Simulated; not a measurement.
Timings for C6H20N4Ti: PBE, CCSD(T) and more

C6H20N4Ti has 31 atoms, and is taken here as neutral and with spin multiplicity 1. A run at the CCSD(T)/def2-TZVP level (460 basis functions) took 83 s, on one NVIDIA H100 GPU and 4 threads of an AMD EPYC 7R13 (Zen 3).

Neighbour distances include: Ti–N 1.88 to 1.90 Å, Ti–C 2.81 to 2.94 Å, C–N 1.43 to 1.44 Å, N–H 1.02 Å. Single points, run with an electronic-structure code. Each run used one NVIDIA H100 GPU and 4 threads of an AMD EPYC 7R13 (Zen 3).

Method     Basis                      Energy (hartree)  Dipole (D)  Wall time  Notes
LDA        def2-TZVPP                 −1303.35381       0.38        2.7 s      also forces
PBE-D4     def2-TZVPP                 −1308.64592       0.38        2.7 s      also forces
B97M-V     def2-TZVPP                 −1309.18960       0.44        4.8 s      also forces
r²SCAN-D4  def2-TZVPP                 −1309.14472       0.39        3.5 s      also forces
B3LYP-D4   def2-TZVPP                 −1309.51241       0.41        3.3 s      also forces
PBE0-D4    def2-TZVPP                 −1308.69409       0.42        3.2 s      also forces
ωB97M-V    def2-TZVPP                 −1309.12596       0.46        5.5 s      also forces
PBE-QIDH   def2-TZVPP                 −1308.49317       –           4.5 s
MP2        def2-TZVPP                 −1307.65985       –           2.7 s
CCSD(T)    def2-TZVP (460 functions)  −1307.74635       –           83 s

No ratio to PBE-D4/def2-TZVPP is drawn for the higher levels, because of different settings or a GPU on a shared host.

Times are wall-clock times, each measured once on a shared host, where other jobs can slow it. Other jobs may have used the GPU too. The program was a development build of December 2026, and later builds may differ in speed. Unless noted, its times include a search for a lower state from other starts. The results hold for the settings shown, and need not be converged.
